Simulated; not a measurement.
How long does CCSD(T) take for C3H5BN2?

C3H5BN2 (SMILES Bc1ncc[nH]1) has 11 atoms, and is taken here as neutral and with spin multiplicity 1. A run at the CCSD(T)/def2-SVP level (109 basis functions) needed 5.7 s, on 2 threads of an Intel Xeon 6975P-C (Granite Rapids). Every run below took under ten seconds.

Neighbour distances include: C–N 1.35 to 1.39 Å, C–C 1.40 Å, B–C 1.52 Å, N–H 1.02 Å. Single points, run with an electronic-structure code. Each one ran with 2 threads of an Intel Xeon 6975P-C (Granite Rapids).

Method   Basis                       Energy (hartree)  Correlation energy (hartree)  Wall time  Notes
MP2      def2-TZVPP (256 functions)  −251.14598        −0.97862                      4.2 s      6 frozen orbitals
CCSD(T)  def2-SVP (109 functions)    −250.75753        −0.86976                      5.7 s      6 frozen orbitals

No cost ratio is given, since the runs differ in settings.

Another geometry was used too. Neighbour distances include: C–N 1.33 to 1.38 Å, C–C 1.38 Å, B–C 1.52 Å, N–H 1.01 Å. Single point, computed with an electronic-structure code. Settings: def2-SVP (109 functions); no search from other starts. r²SCAN-D4 took 0.94 s on 2 threads of an Intel Xeon 6975P-C (Granite Rapids). Result: energy −251.32967 hartree, HOMO–LUMO gap 3.89 eV.

The CCSD(T)/def2-SVP run was launched with:
    dft run input.yaml --threads 2 --pin off --max-ram 5220MiB --events-out events.jsonl --progress --plain --runs-dir runs

Times are wall-clock times, each measured once on a shared host, where other jobs can slow it. The program was a development build of December 2026, and later builds may differ in speed. Unless noted, its times include a search for a lower state from other starts. The results hold for the settings shown, and need not be converged.
